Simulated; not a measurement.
CH9O2PSi3: results and run times by method

CH9O2PSi3 has 16 atoms, and is taken here as neutral and with spin multiplicity 3, which need not be its ground state. A run at the PBE0/def2-SVPD level (234 basis functions) needed 85 s, on 4 threads of an Arm Neoverse V1. Every run below took under five minutes.

Neighbour distances include: Si–P 2.30 to 2.32 Å, Si–Si 2.66 Å, Si–O 1.65 to 1.70 Å, Si–C 1.86 Å. Single point, run with an electronic-structure code. Settings: def2-SVPD (234 functions); unrestricted. PBE0 took 85 s on 4 threads of an Arm Neoverse V1. Result: energy −1402.58128 hartree.

Another geometry was used too. Neighbour distances include: Si–P 2.26 to 2.27 Å, Si–Si 2.65 Å, Si–O 1.61 to 1.66 Å, Si–C 1.89 Å. Single point, run with an electronic-structure code. Settings: def2-SVP (159 functions); unrestricted; no search from other starts. r²SCAN-D4 took 8.1 s on 4 threads of an Arm Neoverse V1. Result: energy −1403.06514 hartree.

The PBE0/def2-SVPD run was launched with:
    dft run input.yaml --threads 4 --pin off --max-ram 7830MiB --events-out events.jsonl --progress --plain --runs-dir runs

Times are wall-clock times, each measured once on a shared host, where other jobs can slow it. The times of the program are those of a development build of December 2026. Unless noted, its times include a search for a lower state from other starts. Results belong to these settings; their convergence is not shown here.
